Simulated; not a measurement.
# What r²SCAN and CCSD(T) cost for CH2ClSiSn

CH2ClSiSn (SMILES C=[Si]=[Sn-][Cl]) has 6 atoms, and is taken here with a charge of −1 and with spin multiplicity 1. A run at the CCSD(T)/def2-SVPD level (119 basis functions) took 16 s, on 2 threads of an Arm Neoverse V2. Every run below took under a minute.

Neighbour distances: Sn–Cl 2.62 Å, Sn–Si 2.68 Å, Si–C 1.83 Å, C–H 1.11 to 1.12 Å. Single points, computed with an electronic-structure code. Settings: core potential. Hardware for each run: 2 threads of an Arm Neoverse V2.

| Method | Basis | Energy (hartree) | Correlation energy (hartree) | Wall time | Notes |
| --- | --- | --- | --- | --- | --- |
| MP2 | def2-TZVPPD (226 functions) | −1001.67392 | −0.79903 | 7.5 s | 15 frozen orbitals |
| CCSD(T) | def2-SVPD (119 functions) | −1001.14604 | −0.56551 | 16 s | 15 frozen orbitals |

No ratio is drawn from the two times, since the runs differ in settings.

Another geometry was used too. Neighbour distances: Sn–Cl 2.61 Å, Sn–Si 2.39 Å, Si–C 1.77 Å, C–H 1.08 Å. Single point, computed with an electronic-structure code. Settings: def2-SVPD (119 functions); no search from other starts; core potential. r²SCAN-D4 took 2.3 s on 2 threads of an Arm Neoverse V2. Result: energy −1003.09992 hartree.

The CCSD(T)/def2-SVPD run was launched with `dft run input.yaml --threads 2 --pin off --max-ram 4350MiB --events-out events.jsonl --progress --plain --runs-dir runs`.

Each time is the wall time of a single run on a host shared with other jobs, which makes it rough. The program was a development build of December 2026, and later builds may differ in speed. Unless noted, its times include a search for a lower state from other starts. Results belong to these settings; their convergence is not shown here.
